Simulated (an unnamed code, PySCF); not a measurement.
# Timings for CH3ClFNbS: LDA, CCSD(T) and more

CH3ClFNbS (SMILES [CH3][Nb]([F])(=[S])[Cl]) has 8 atoms, and is taken here as neutral and with spin multiplicity 1. A run at the CCSD(T)/def2-TZVPP level (244 basis functions) took 4.5 min in the unnamed code, on 4 threads of an Arm Neoverse V1.

Neighbour distances include: Nb–Cl 2.28 Å, Nb–S 2.13 Å, Nb–F 1.85 Å, Nb–C 2.12 Å. Single points, computed with the unnamed code. Settings: core potential. Each run used 4 threads of an Arm Neoverse V1.

| Method | Basis | Energy (hartree) | Correlation energy (hartree) | HOMO–LUMO gap (eV) | Dipole (D) | Wall time | Notes |
| --- | --- | --- | --- | --- | --- | --- | --- |
| LDA | def2-TZVPP (244 functions) | −1051.45353 | – | 3.27 | – | 1.5 s |  |
| revPBE-D4 | def2-TZVPP (244 functions) | −1055.29414 | – | 3.34 | – | 2.5 s |  |
| B97M-V | def2-TZVPP (244 functions) | −1055.17852 | – | 3.76 | – | 13 s |  |
| r²SCAN-D4 | def2-TZVPP (244 functions) | −1055.33990 | – | 3.68 | 2.15 | 6.5 s | also forces |
| HF | def2-TZVPD (236 functions) | −1055.02012 | – | – | 2.52 | 2.1 s | density fitting; scalar-relativistic; also forces |
| HSE06-D4 | def2-TZVPP (244 functions) | −1054.95254 | – | 4.52 | – | 4.3 s |  |
| PBE0-D4 | def2-TZVPP (244 functions) | −1054.97482 | – | 5.29 | – | 4.0 s |  |
| r²SCAN0-D4 | def2-TZVPP (244 functions) | −1055.25308 | – | 5.53 | – | 7.5 s |  |
| B2PLYP | def2-TZVPP (244 functions) | −1054.99333 | – | – | – | 7.5 s | 12 frozen orbitals |
| MP2 | def2-QZVPP (425 functions) | −1054.13407 | −1.38459 | – | – | 19 s | 12 frozen orbitals |
| RPA@PBE | def2-TZVPP (244 functions) | −1054.56330 | −1.93295 | – | – | 6.0 s | 12 frozen orbitals |
| CCSD(T) | def2-TZVPP (244 functions) | −1054.05494 | −1.34004 | – | – | 4.5 min | 12 frozen orbitals |

On like hardware and at like settings, B2PLYP/def2-TZVPP took about 5.0 times as long as LDA/def2-TZVPP, RPA@PBE/def2-TZVPP about 4.0 times and CCSD(T)/def2-TZVPP about 180 times. No ratio to LDA/def2-TZVPP is drawn for r²SCAN-D4/def2-TZVPP or MP2/def2-QZVPP, since the runs differ in settings.

Neighbour distances include: Nb–Cl 2.28 Å, Nb–S 2.13 Å, Nb–F 1.85 Å, Nb–C 2.12 Å. Single points with forces, run with PySCF 2.14.0. Each one ran with 1 thread of an Arm Neoverse V2.

| Method | Basis | Energy (hartree) | Correlation energy (hartree) | HOMO–LUMO gap (eV) | Dipole (D) | Notes |
| --- | --- | --- | --- | --- | --- | --- |
| BLYP | def2-SVP (110 functions) | −1054.88387 | – | 3.32 | 1.98 | core potential |
| r²SCAN | def2-SVPD (155 functions) | −1054.87558 | – | 3.67 | 2.19 | core potential |
| HF | def2-SVP (110 functions) | −1052.22777 | – | 11.46 | 2.59 | core potential |
| B3LYP | def2-SVPD (155 functions) | −1055.00675 | – | 4.82 | 2.08 | core potential |
| MP2 | 3-21G (86 functions) | −4727.54430 | −0.58590 | – | – | 26 frozen orbitals |

The CCSD(T)/def2-TZVPP run was launched with `dft run in.yaml --threads 4 --pin off --events-out ev --progress --plain --max-ram 10444MiB`.

Each time is the wall time of a single run on a host shared with other jobs, which makes it rough. The times of the unnamed code are those of a development build of December 2026. Unless noted, its times include a search for a lower state from other starts. The results hold for the settings shown, and need not be converged.
